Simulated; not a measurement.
# CH6GeN: results and run times by method

CH6GeN (SMILES [CH3][GeH][NH2]) has 9 atoms, and is taken here as neutral and with spin multiplicity 4, which need not be its ground state. A run at the PBE0/def2-TZVPD level (182 basis functions) took 14 s, on 2 threads of an Arm Neoverse N1.

Neighbour distances include: Ge–N 1.86 Å, Ge–C 1.99 Å, Ge–H 1.57 Å, N–H 1.02 Å. Single point, computed with an electronic-structure code. Settings: def2-TZVPD (182 functions); unrestricted. PBE0 took 14 s on 2 threads of an Arm Neoverse N1. Result: energy −2172.89131 hartree.

Another geometry was used too. Neighbour distances include: Ge–N 1.85 Å, Ge–C 1.96 Å, Ge–H 1.56 Å, N–H 1.01 Å. Single point with forces, computed with an electronic-structure code. Settings: cc-pVDZ (85 functions); unrestricted. r²SCAN-D3(BJ)-ATM took 3.7 s on 4 threads of an Arm Neoverse V1. Result: energy −2173.11129 hartree, dipole 1.21 D.

The PBE0/def2-TZVPD run was launched with `dft run input.yaml --threads 2 --pin off --max-ram 4350MiB --events-out events.jsonl --progress --plain --runs-dir runs`.

Each time is the wall time of a single run on a host shared with other jobs, which makes it rough. The times of the program are those of a development build of December 2026. Unless noted, its times include a search for a lower state from other starts. The results hold for the settings shown, and need not be converged.
